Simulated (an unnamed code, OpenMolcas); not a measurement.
# B2H4F2 at 6 levels of theory: results, times and hardware

B2H4F2 has 8 atoms, and is taken here with a charge of −1 and with spin multiplicity 2. A run at the PBE0-D4/def2-TZVPD level (190 basis functions) took 6.0 s in the unnamed code, on 4 threads of an Arm Neoverse V1, building on an earlier run.

Neighbour distances: B–F 1.34 Å, B–B 1.80 Å, B–H 1.19 to 1.33 Å. Single points, run with the unnamed code. Settings: def2-TZVPD (190 functions); unrestricted; no search from other starts; started from an earlier run. Hardware for each run: 4 threads of an Arm Neoverse V1.

| Method | Energy (hartree) | Wall time |
| --- | --- | --- |
| PBE-D4 | −251.68577 | 5.5 s |
| r²SCAN-D4 | −251.84187 | 11 s |
| PBE0-D4 | −251.69710 | 6.0 s |

No ratio to PBE-D4 is drawn for r²SCAN-D4 or PBE0-D4, because of a start from an earlier run. The highest filled level lies above zero in at least one run, where the extra charge is then held only by the finite basis.

Another geometry was used too. Neighbour distances: B–F 1.33 Å, B–B 1.87 Å, B–H 1.17 to 1.36 Å. Single points, computed with OpenMolcas 26.06. Settings: def2-SVPD (118 functions); unrestricted. Hardware for each run: 1 thread of an Arm Neoverse V1.

| Method | Energy (hartree) |
| --- | --- |
| PBE | −251.37740 |
| r²SCAN | −251.52906 |
| HF | −250.39512 |

No ratio to PBE is drawn for r²SCAN, because of possibly different loads on the hosts. The highest filled level lies above zero in at least one run, where the extra charge is then held only by the finite basis.

The PBE0-D4/def2-TZVPD run was launched with `dft run in.yaml --threads 4 --pin off --events-out ev --progress --plain --max-ram 3916MiB`.

Times are wall-clock times, each measured once on a shared host, where other jobs can slow it. The times of the unnamed code are those of a development build of December 2026. The results hold for the settings shown, and need not be converged.
